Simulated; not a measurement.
# Ca6Al7O16 at 2 levels of theory: results, times and hardware

The system is a periodic cell of composition Ca6Al7O16. A run at the r²SCAN level (58 atoms, 4×4×4 k mesh) took 4.1 min, on 8 threads of an AMD EPYC 9R45 (Zen 5). Every run below took under five minutes.

Cell: 58 atoms, space group I-43d, edges of 10.379 Å, angles of 109.5°, 14.84 Å³ per atom. Single points with forces, stress, bands on a path, DOS and populations, computed with an electronic-structure code. Settings: a 4×4×4 k mesh; no spin polarisation. Each one ran with 8 threads of an AMD EPYC 9R45 (Zen 5).

| Method | Basis | Gap (eV) | Pressure (GPa) | Largest force (eV/Å) | Wall time | Notes |
| --- | --- | --- | --- | --- | --- | --- |
| PBEsol | PAW, 420 eV | none | 0.0 | 0.002 | 3.0 min |  |
| r²SCAN | PAW, 500 eV | none | −0.2 | 0.312 | 4.1 min | also fields on a grid |

No ratio is drawn from the two times, since the runs differ in settings.

The r²SCAN run was launched with `dft run input.yaml --threads 8 --pin off --max-ram 22528MiB --backend cpu --events-out ev --progress --plain --runs-dir out`.

Times are wall-clock times, each measured once on a host shared with other jobs, which makes it rough. The times of the program are those of a development build of December 2026. The results hold for the settings shown, and need not be converged.
